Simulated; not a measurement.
# K31Cl32: results and run times by method

The system is a supercell of composition K31Cl32 with a charge of −1 per cell. A run at the HSE06 level (63 atoms, 1×1×1 shifted k mesh) took 21 s, on one NVIDIA GB200 GPU and 8 threads of an Arm Neoverse V2. Every run below took under a minute.

Cell: 63 atoms, edges of 12.487 Å, angles of 90°, 30.91 Å³ per atom. Single point with forces, populations and analysis of states, run with an electronic-structure code. Settings: plane waves to 420 eV with PAW; a 1×1×1 shifted k mesh; no spin polarisation; symmetry off. HSE06 took 21 s on one NVIDIA GB200 GPU and 8 threads of an Arm Neoverse V2. Result: gap 6.75 eV, largest force 0.049 eV/Å.

Starting cell: 63 atoms, edges of 12.487 Å, angles of 90°, 30.91 Å³ per atom. Its atoms' positions may differ from those above. Relaxation of the atoms, computed with an electronic-structure code. Further output: populations. Settings: plane waves to 420 eV with PAW; a 1×1×1 shifted k mesh; no spin polarisation; symmetry off. PBEsol took 3.1 s on one NVIDIA GB200 GPU and 8 threads of an Arm Neoverse V2. Result: gap 5.27 eV.

The HSE06 run was launched with `dft run in.yaml --threads 8 --pin off --max-ram 118750MiB --runs-dir r --events-out ev --progress --plain --backend cuda --devices 0, --max-vram 170GiB`.

Each time is the wall time of a single run on a host shared with other jobs, which makes it rough. Other jobs may have used the GPU too. The times of the program are those of a development build of December 2026. Gaps lie between the cell's highest filled and lowest empty level on the k mesh. Results belong to these settings; their convergence is not shown here.
